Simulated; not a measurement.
# Timings for C68H66: PBE and PBE0

C68H66 has 134 atoms, and is taken here with a charge of −1 and with spin multiplicity 2. A run at the PBE0-D4/def2-SVP level (1282 basis functions) took 31 s, on one NVIDIA H100 GPU and 11 threads of an AMD EPYC 7R13 (Zen 3). Every run below took under a minute.

Neighbour distances: C–C 1.53 to 1.57 Å, C–H 1.10 to 1.11 Å. Single points, run with an electronic-structure code. Settings: def2-SVP (1282 functions); unrestricted; no search from other starts; density fitting. Each one ran with one NVIDIA H100 GPU and 11 threads of an AMD EPYC 7R13 (Zen 3).
- PBE-D4 (started from an earlier run): 21 s; energy −2626.27424 hartree
- PBE0-D4: 31 s; energy −2626.70043 hartree

No cost ratio is given, since the runs differ in settings. The highest filled level lies above zero in at least one run, where the extra charge is then held only by the finite basis.

The PBE0-D4 run was launched with `dft run in.yaml --threads 11 --pin off --events-out ev --progress --plain --max-ram 174080MiB --backend cuda --devices 0, --max-vram 75GiB`.

Each time is the wall time of a single run on a shared host, where other jobs can slow it. The program was a development build of December 2026, and later builds may differ in speed. The results hold for the settings shown, and need not be converged.
